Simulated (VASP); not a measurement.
# CuAlTe2: results and run times by method

The system is a crystal of composition CuAlTe2. A run at the HSE06 level (4 atoms, 4×4×4 k mesh) took 36 min in VASP, with 1 MPI rank on an AMD EPYC 9R14 (Zen 4).

Cell: 4 atoms, space group P-4m2, edges of 4.269, 4.269 and 6.069 Å, angles of 90°, 27.65 Å³ per atom. Single point with forces, stress and fields on a grid, run with VASP 6.6.1. Settings: plane waves to 520 eV with PAW (Al, Cu, Te); a 4×4×4 k mesh; no spin polarisation. HSE06 took 36 min with 1 MPI rank on an AMD EPYC 9R14 (Zen 4). Result: gap 1.54 eV, pressure −0.2 GPa.

The time of HSE06 includes a first step with PBE, which took 27 s.

Another cell: 4 atoms, space group P-4m2, edges of 4.250, 4.250 and 6.063 Å, angles of 90°, 27.38 Å³ per atom. Single point with forces and stress, run with VASP 6.6.1. Settings: plane waves to 580 eV with PAW (Al, Cu, Te); a 4×4×4 k mesh; no spin polarisation. r²SCANh took 21 min with 4 MPI ranks on an Intel Xeon Platinum 8488C (Sapphire Rapids). Result: gap 1.68 eV, pressure −0.2 GPa, largest force 0.131 eV/Å.

The time of r²SCANh includes a first step with PBE, which took 12 s.

Each step of the HSE06 run was launched with `mpirun -np 1 vasp_std > vasp.out`.

Each time is the wall time of a single run on a host shared with other jobs, which makes it rough. Gaps are read on the k mesh, which can miss the band edges. The results hold for the settings shown, and need not be converged.
